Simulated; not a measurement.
# Timings for C3HF5O: LDA, CCSD(T) and more

C3HF5O (SMILES O=C(C(F)F)C(F)(F)F) has 10 atoms, and is taken here as neutral and with spin multiplicity 1. A run at the CCSD(T)/def2-SVP level (131 basis functions) needed 23 s, on 8 threads of an Arm Neoverse V1.

Neighbour distances: C–F 1.32 to 1.35 Å, C–O 1.19 Å, C–C 1.54 to 1.55 Å, C–H 1.10 Å. Single points, computed with an electronic-structure code. Each one ran with 8 threads of an Arm Neoverse V1.

| Method | Basis | Energy (hartree) | Correlation energy (hartree) | HOMO–LUMO gap (eV) | Dipole (D) | Wall time | Notes |
| --- | --- | --- | --- | --- | --- | --- | --- |
| LDA | def2-TZVPP (293 functions) | −684.93619 | – | 3.39 | – | 1.2 s |  |
| revPBE-D4 | def2-TZVPP (293 functions) | −689.44139 | – | 3.54 | – | 1.9 s |  |
| B97M-V | def2-TZVPP (293 functions) | −689.44241 | – | 4.35 | – | 8.5 s |  |
| r²SCAN-D4 | def2-TZVPP (293 functions) | −689.34570 | – | 4.03 | 1.70 | 4.5 s | also forces |
| HSE06-D4 | def2-TZVPP (293 functions) | −688.93629 | – | 5.55 | – | 3.3 s |  |
| LC-ωPBE | def2-TZVPP (293 functions) | −689.25033 | – | 11.66 | – | 2.5 s |  |
| PBE0-D4 | def2-TZVPP (293 functions) | −688.96519 | – | 6.36 | – | 3.0 s |  |
| PBE-QIDH | def2-TZVPP (293 functions) | −688.86728 | – | – | – | 7.0 s | 9 frozen orbitals |
| MP2 | def2-TZVPP (293 functions) | −688.44944 | −1.92378 | – | – | 4.4 s | 9 frozen orbitals |
| RPA@PBE | def2-TZVPP (293 functions) | −689.29417 | −2.88479 | – | – | 6.5 s | 9 frozen orbitals |
| CCSD(T) | def2-SVP (131 functions) | −687.21260 | −1.53551 | – | – | 23 s | 9 frozen orbitals |

At the same numerical settings on the same kind of machine, PBE-QIDH/def2-TZVPP took about 5.8 times as long as LDA/def2-TZVPP, MP2/def2-TZVPP about 3.6 times and RPA@PBE/def2-TZVPP about 5.4 times. No ratio to LDA/def2-TZVPP is drawn for r²SCAN-D4/def2-TZVPP or CCSD(T)/def2-SVP, since the runs differ in settings.

The CCSD(T)/def2-SVP run was launched with `dft run in.yaml --threads 8 --pin off --events-out ev --progress --plain --max-ram 18278MiB`.

Each time is the wall time of a single run on a host shared with other jobs, which makes it rough. The times of the program are those of a development build of December 2026. Unless noted, its times include a search for a lower state from other starts. The results hold for the settings shown, and need not be converged.
